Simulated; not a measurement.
# Timings for BGeNH: PBE, CCSDT(Q) and more

BGeNH has 4 atoms, and is taken here with a charge of +1 and with spin multiplicity 1. A run at the CCSDT(Q)/cc-pVDZ level (60 basis functions) finished in 3.0 min, on 1 thread of an Arm Neoverse V2. Every run below took under five minutes.

Neighbour distances: B–Ge 2.03 Å, B–N 1.31 Å, Ge–H 1.59 Å. Single points, computed with an electronic-structure code. Settings: cc-pVDZ (60 functions). Hardware for each run: 1 thread of an Arm Neoverse V2.

| Method | Energy (hartree) | Correlation energy (hartree) | Wall time | Notes |
| --- | --- | --- | --- | --- |
| PBE | −2156.27069 | – | 15 s | unrestricted |
| r²SCAN | −2156.62483 | – | 41 s | unrestricted; also forces |
| HF | −2154.63000 | – | 10 s | unrestricted |
| B3LYP | −2156.73283 | – | 11 s | unrestricted |
| CAM-B3LYP | −2156.75161 | – | 14 s | unrestricted |
| PBE0 | −2156.31905 | – | 11 s | unrestricted; also forces |
| B2PLYP | −2156.18443 | – | 16 s | 16 frozen orbitals; unrestricted |
| MP2 | −2154.83598 | −0.28110 | 1.5 s | no frozen orbitals; no search from other starts; also forces |
| RPA@PBE | −2155.05074 | −0.49919 | 19 s | 16 frozen orbitals; unrestricted |
| FIC-NEVPT4(SD)(8,8) | −2154.91089 | – | 16 s | frozen core |
| CCSD | −2154.92056 | −0.29056 | 85 s | 11 frozen orbitals; unrestricted |
| CCSDT(Q) | −2154.92187 | −0.29187 | 3.0 min | 16 frozen orbitals; unrestricted |

No ratio to PBE is drawn for the higher levels, because of different settings or searches for a lower state. ⟨S²⟩ of the unrestricted determinant reaches 1.58, against 0.00 for a pure spin state. The T1 diagnostic reaches 0.093, so coupled cluster is less dependable here than usual.

The CCSDT(Q) run was launched with `dft run in.yaml --threads 1 --pin off --events-out ev --progress --plain --max-ram 2393MiB`.

Each time is the wall time of a single run on a host shared with other jobs, which makes it rough. The times of the program are those of a development build of December 2026. Unless noted, its times include a search for a lower state from other starts. The results hold for the settings shown, and need not be converged.
